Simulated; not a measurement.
# How long does CCSD(T) take for Si3NH3?

Si3NH3 has 7 atoms, and is taken here as neutral and with spin multiplicity 1. A run at the CCSD(T)/def2-TZVP level (160 basis functions) finished in 24 s, on 2 threads of an Intel Xeon Platinum 8488C (Sapphire Rapids). Every run below took under a minute.

Neighbour distances: Si–Si 2.44 Å, Si–N 1.60 to 1.72 Å, Si–H 1.50 Å. Single points, run with an electronic-structure code. Each one ran with 2 threads of an Intel Xeon Platinum 8488C (Sapphire Rapids).
- PBE0 (def2-TZVPD, 193 functions; also forces): 5.7 s; energy −924.60418 hartree, HOMO–LUMO gap 2.83 eV, dipole 2.11 D
- CCSD(T) (def2-TZVP, 160 functions; 16 frozen orbitals): 24 s; energy −923.58081 hartree, correlation energy −0.58054 hartree

No ratio is drawn from the two times, since the runs differ in settings.

Another geometry was used too. Neighbour distances: Si–Si 2.28 Å, Si–N 1.61 to 1.70 Å, Si–H 1.48 Å. Single point, computed with an electronic-structure code. Settings: def2-SVP (83 functions); no search from other starts. r²SCAN-D4 took 1.1 s on 2 threads of an Intel Xeon Platinum 8488C (Sapphire Rapids). Result: energy −924.54894 hartree, HOMO–LUMO gap 1.40 eV.

The CCSD(T)/def2-TZVP run was launched with `dft run input.yaml --threads 2 --pin off --max-ram 4350MiB --events-out events.jsonl --progress --plain --runs-dir runs`.

Each time is the wall time of a single run on a shared host, where other jobs can slow it. The program was a development build of December 2026, and later builds may differ in speed. Unless noted, its times include a search for a lower state from other starts. The results hold for the settings shown, and need not be converged.
